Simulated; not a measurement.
# PdP at 3 levels of theory: results, times and hardware

The system is a crystal of composition PdP. A run at the r²SCAN level (4 atoms, 12×12×6 k mesh) took 10 s, on 2 threads of an Arm Neoverse V2. Every run below took under a minute.

Cell: 4 atoms, space group P6_3/mmc, edges of 3.623, 3.623 and 5.571 Å, angles of 90°, 90° and 120°, 15.84 Å³ per atom. Single points with forces, stress and populations, run with an electronic-structure code. Settings: a 12×12×6 k mesh; no spin polarisation. Each run used 2 threads of an Arm Neoverse V2.
- LDA (plane waves to 420 eV with PAW): 3.5 s; no gap, pressure −9.2 GPa
- PBEsol (plane waves to 420 eV with PAW): 3.7 s; no gap, pressure −6.1 GPa
- r²SCAN (plane waves to 500 eV with PAW; also fields on a grid): 10 s; no gap, pressure −2.5 GPa

No ratio to LDA is drawn for r²SCAN, since the runs differ in settings.

The r²SCAN run was launched with `dft run input.yaml --threads 2 --pin off --max-ram 2662MiB --backend cpu --events-out ev --progress --plain --runs-dir out`.

Each time is the wall time of a single run on a shared host, where other jobs can slow it. The times of the program are those of a development build of December 2026. Results belong to these settings; their convergence is not shown here.
